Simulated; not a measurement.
# Timings for C2H5BSi: PBE, CCSD(T) and more

C2H5BSi (SMILES BC=C=[SiH2]) has 9 atoms, and is taken here as neutral and with spin multiplicity 1. A run at the CCSD(T)/def2-TZVPP level (205 basis functions) took 92 s, on 2 threads of an Intel Xeon at 2.5 GHz. Every run below took under five minutes.

Neighbour distances include: Si–C 1.69 Å, C–C 1.32 Å, B–C 1.55 Å, Si–H 1.47 Å. Single points, computed with an electronic-structure code. Settings: def2-TZVPP (205 functions). Hardware for each run: 2 threads of an Intel Xeon at 2.5 GHz.

| Method | Energy (hartree) | Correlation energy (hartree) | HOMO–LUMO gap (eV) | Wall time | Notes |
| --- | --- | --- | --- | --- | --- |
| PBE-D4 | −393.18932 | – | – | 4.2 s |  |
| r²SCAN-D4 | −393.39229 | – | – | 7.5 s |  |
| B3LYP-D4 | −393.53225 | – | – | 6.5 s |  |
| PBE0-D4 | −393.22853 | – | 3.88 | 6.5 s |  |
| ωB97M-V | −393.40746 | – | – | 16 s |  |
| CCSD(T) | −392.79168 | −0.60070 | – | 92 s | 8 frozen orbitals |

On like hardware and at like settings, r²SCAN-D4 took about 1.8 times as long as PBE-D4, ωB97M-V about 3.7 times and CCSD(T) about 22 times.

The CCSD(T) run was launched with `dft run in.yaml --threads 2 --pin off --events-out ev --progress --plain --max-ram 4352MiB`.

Times are wall-clock times, each measured once on a shared host, where other jobs can slow it. The times of the program are those of a development build of December 2026. Unless noted, its times include a search for a lower state from other starts. The results hold for the settings shown, and need not be converged.
